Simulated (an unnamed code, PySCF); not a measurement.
# Timings for AsN3H6: PBE, CCSD(T) and more

AsN3H6 (SMILES N[As](N)N) has 10 atoms, and is taken here as neutral and with spin multiplicity 1. A run at the CCSD(T)/def2-TZVPP level (225 basis functions) finished in 72 s in the unnamed code, on 4 threads of an Intel Xeon Platinum 8488C (Sapphire Rapids).

Neighbour distances: As–N 1.84 to 1.86 Å, N–H 1.01 Å. Single points, run with the unnamed code. Each one ran with 4 threads of an Intel Xeon Platinum 8488C (Sapphire Rapids).

| Method | Basis | Energy (hartree) | Correlation energy (hartree) | HOMO–LUMO gap (eV) | Dipole (D) | Wall time | Notes |
| --- | --- | --- | --- | --- | --- | --- | --- |
| LDA | def2-TZVPP (225 functions) | −2399.18843 | – | 5.01 | – | 0.80 s |  |
| revPBE-D4 | def2-TZVPP (225 functions) | −2403.63484 | – | 5.10 | – | 1.2 s |  |
| B97M-V | def2-TZVPP (225 functions) | −2403.40038 | – | 5.65 | – | 5.0 s |  |
| r²SCAN-D4 | def2-TZVPP (225 functions) | −2403.74266 | – | 5.61 | 1.03 | 3.0 s | also forces |
| HSE06-D4 | def2-TZVPP (225 functions) | −2403.37685 | – | 6.34 | – | 2.0 s |  |
| PBE0-D4 | def2-TZVPP (225 functions) | −2403.38399 | – | 7.11 | – | 2.2 s |  |
| ωB97X-V | def2-TZVPP (225 functions) | −2403.58186 | – | 11.39 | – | 4.5 s |  |
| B2PLYP | def2-TZVPP (225 functions) | −2403.34025 | – | – | – | 3.1 s | 12 frozen orbitals |
| MP2 | def2-QZVPP (440 functions) | −2402.44020 | −1.25114 | – | – | 16 s | 12 frozen orbitals |
| RPA@PBE | def2-TZVPP (225 functions) | −2402.51540 | −1.43810 | – | – | 3.4 s | 12 frozen orbitals |
| CCSD(T) | def2-TZVPP (225 functions) | −2402.11442 | −0.97964 | – | – | 72 s | 12 frozen orbitals |

On like hardware and at like settings, B2PLYP/def2-TZVPP took about 2.5 times as long as revPBE-D4/def2-TZVPP, RPA@PBE/def2-TZVPP about 2.7 times and CCSD(T)/def2-TZVPP about 58 times. No ratio to revPBE-D4/def2-TZVPP is drawn for r²SCAN-D4/def2-TZVPP or MP2/def2-QZVPP, since the runs differ in settings.

Another geometry was used too. Neighbour distances: As–N 1.85 Å, N–H 1.01 Å. Single points, computed with PySCF 2.14.0. Settings: def2-TZVPP (225 functions); density fitting. Each run used 2 threads of an Intel Xeon at 2.5 GHz (Skylake/Cascade Lake).

| Method | Energy (hartree) | HOMO–LUMO gap (eV) | Dipole (D) | Notes |
| --- | --- | --- | --- | --- |
| PBE-D4 | −2403.31286 | 4.80 | 0.88 |  |
| r²SCAN-D4 | −2403.74105 | 5.37 | 0.85 |  |
| PBE0-D4 | −2403.38286 | 6.90 | 0.94 |  |
| PBE-QIDH | −2402.98640 | – | – | 17 frozen orbitals |

The CCSD(T)/def2-TZVPP run was launched with `dft run in.yaml --threads 4 --pin off --events-out ev --progress --plain --max-ram 10444MiB`.

Times are wall-clock times, each measured once on a host shared with other jobs, which makes it rough. The unnamed code was a development build of December 2026, and later builds may differ in speed. Unless noted, its times include a search for a lower state from other starts. Results belong to these settings; their convergence is not shown here.
